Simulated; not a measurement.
# How long does PBE0 take for Pb3Te3?

Pb3Te3 has 6 atoms, and is taken here as neutral and with spin multiplicity 3, which need not be its ground state. A run at the PBE0-D4/def2-SVP level (156 basis functions) finished in 20 s, on 4 threads of an AMD EPYC 7B13 (Zen 3).

Neighbour distances: Pb–Pb 3.45 Å, Pb–Te 2.90 to 3.13 Å. Single points, computed with an electronic-structure code. Settings: def2-SVP (156 functions); unrestricted; no search from other starts; core potential. Each one ran with 4 threads of an AMD EPYC 7B13 (Zen 3).
- PBE-D4 (started from an earlier run): 18 s; energy −1383.01602 hartree
- r²SCAN-D4 (started from an earlier run): 28 s; energy −1383.50731 hartree
- PBE0-D4: 20 s; energy −1382.96633 hartree

No ratio to PBE-D4 is drawn for r²SCAN-D4 or PBE0-D4, because of different settings or a start from an earlier run.

The PBE0-D4 run was launched with `dft run in.yaml --threads 4 --pin off --events-out ev --progress --plain --max-ram 4787MiB`.

Each time is the wall time of a single run on a host shared with other jobs, which makes it rough. The program was a development build of December 2026, and later builds may differ in speed. Results belong to these settings; their convergence is not shown here.
